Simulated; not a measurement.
# How long does PBE0 take for Si3N4?

Si3N4 has 7 atoms, and is taken here with a charge of +1 and with spin multiplicity 2. A run at the PBE0-D4/def2-TZVP level (235 basis functions) took 17 s, on 4 threads of an Arm Neoverse V1. Every run below took under a minute.

Neighbour distances: Si–N 1.64 to 2.26 Å, N–N 1.24 to 1.46 Å. Single points, computed with an electronic-structure code. Settings: def2-TZVP (235 functions); unrestricted; no search from other starts. Each one ran with 4 threads of an Arm Neoverse V1.
- PBE-D4 (started from an earlier run): 6.5 s; energy −1086.56371 hartree
- LC-ωPBE (started from an earlier run): 19 s; energy −1086.72083 hartree
- PBE0-D4: 17 s; energy −1086.60139 hartree

No ratio to PBE-D4 is drawn for LC-ωPBE or PBE0-D4, because of different settings or a start from an earlier run.

The PBE0-D4 run was launched with `dft run in.yaml --threads 4 --pin off --events-out ev --progress --plain --max-ram 4787MiB`.

Times are wall-clock times, each measured once on a shared host, where other jobs can slow it. The program was a development build of December 2026, and later builds may differ in speed. Results belong to these settings; their convergence is not shown here.
